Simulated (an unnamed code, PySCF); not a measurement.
What PBE and CCSD(T) cost for Ti2H3O4I3

Ti2H3O4I3 has 12 atoms, and is taken here as neutral and with spin multiplicity 1. A run at the CCSD(T)/def2-TZVP level (356 basis functions) took 45 s in the unnamed code, on one NVIDIA H100 GPU and 4 threads of an AMD EPYC 7R13 (Zen 3).

Neighbour distances: Ti–I 2.56 to 2.57 Å, Ti–Ti 3.40 Å, Ti–O 1.70 to 1.87 Å, O–H 0.96 Å. Single points, run with the unnamed code. Settings: core potential. Hardware for each run: one NVIDIA H100 GPU and 4 threads of an AMD EPYC 7R13 (Zen 3).

Method     Basis                      Energy (hartree)  Dipole (D)  Wall time  Notes
LDA        def2-TZVPP                 −2888.00073       4.64        3.8 s      also forces
PBE-D4     def2-TZVPP                 −2894.65730       4.66        3.5 s      also forces
B97M-V     def2-TZVPP                 −2894.83641       4.56        5.6 s      also forces
r²SCAN-D4  def2-TZVPP                 −2895.57716       4.74        4.7 s      also forces
B3LYP-D4   def2-TZVPP                 −2895.74179       4.62        5.2 s      also forces
PBE0-D4    def2-TZVPP                 −2894.71928       4.69        5.3 s      also forces
ωB97M-V    def2-TZVPP                 −2895.12073       4.94        7.9 s      also forces
B2PLYP     def2-TZVPP                 −2894.39591       –           5.2 s
MP2        def2-TZVPP                 −2891.92499       –           3.7 s
CCSD(T)    def2-TZVP (356 functions)  −2891.80630       –           45 s

No ratio to PBE-D4/def2-TZVPP is drawn for the higher levels, because of different settings or a GPU on a shared host.

Another geometry was used too. Neighbour distances: Ti–I 2.55 to 2.57 Å, Ti–Ti 3.34 Å, Ti–O 1.70 to 1.87 Å, O–H 0.96 Å. Single points, run with PySCF 2.14.0. Settings: density fitting; core potential. Hardware for each run: 4 threads of an Intel Xeon 6975P-C (Granite Rapids).

Method     Basis                       Energy (hartree)  Correlation energy (hartree)  HOMO–LUMO gap (eV)  Dipole (D)  Notes
PBE-D4     def2-TZVPP (444 functions)  −2894.65719       –                             2.51                4.57
r²SCAN-D4  def2-TZVPP (444 functions)  −2895.57727       –                             2.79                4.64
PBE0-D4    def2-TZVPP (444 functions)  −2894.71913       –                             4.28                4.59
PBE-QIDH   def2-TZVPP (444 functions)  −2893.98577       –                             –                   –           26 frozen orbitals
MP2        def2-TZVPP (444 functions)  −2891.92475       −3.35158                      –                   –           26 frozen orbitals
CCSD(T)    def2-SVP (211 functions)    −2889.76270       −1.84702                      –                   –           26 frozen orbitals

The CCSD(T)/def2-SVP run was launched with:
    python input.py

Each time is the wall time of a single run on a shared host, where other jobs can slow it. Other jobs may have used the GPU too. The times of the unnamed code are those of a development build of December 2026. Unless noted, its times include a search for a lower state from other starts. The results hold for the settings shown, and need not be converged.
